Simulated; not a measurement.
# What PBE and PBE0 cost for C2H7ClSn

C2H7ClSn has 11 atoms, and is taken here as neutral and with spin multiplicity 1. A geometry optimisation at the PBE0-D4/def2-SVP level (107 basis functions) finished in 9.6 s, on 2 threads of an Intel Xeon 6975P-C (Granite Rapids).

Neighbour distances at the start: Sn–Cl 2.41 Å, Sn–C 2.20 Å, C–H 1.10 to 1.11 Å. No bond of normal length joins CH3ClSn and CH4, which come within 2.84 Å. Geometry optimisation, run with an electronic-structure code. Settings: def2-SVP (107 functions); core potential. PBE0-D4 took 9.6 s on 2 threads of an Intel Xeon 6975P-C (Granite Rapids). Result: energy −754.51968 hartree, dipole 2.90 D.

Neighbour distances at the start: Sn–Cl 2.43 Å, Sn–C 2.22 Å, C–H 1.11 Å. No bond of normal length joins CH3ClSn and CH4, which come within 2.94 Å. Geometry optimisation, computed with an electronic-structure code. Settings: def2-SVP (107 functions); core potential. PBE-D4 took 8.5 s on 2 threads of an Arm Neoverse V2. Result: energy −754.45398 hartree, dipole 2.74 D.

The PBE0-D4 run was launched with `dft run input.yaml --threads 2 --pin off --max-ram 3072MiB --backend cpu --events-out ev --progress --plain --runs-dir out`.

Times are wall-clock times, each measured once on a host shared with other jobs, which makes it rough. The times of the program are those of a development build of December 2026. Unless noted, its times include a search for a lower state from other starts. The results hold for the settings shown, and need not be converged.
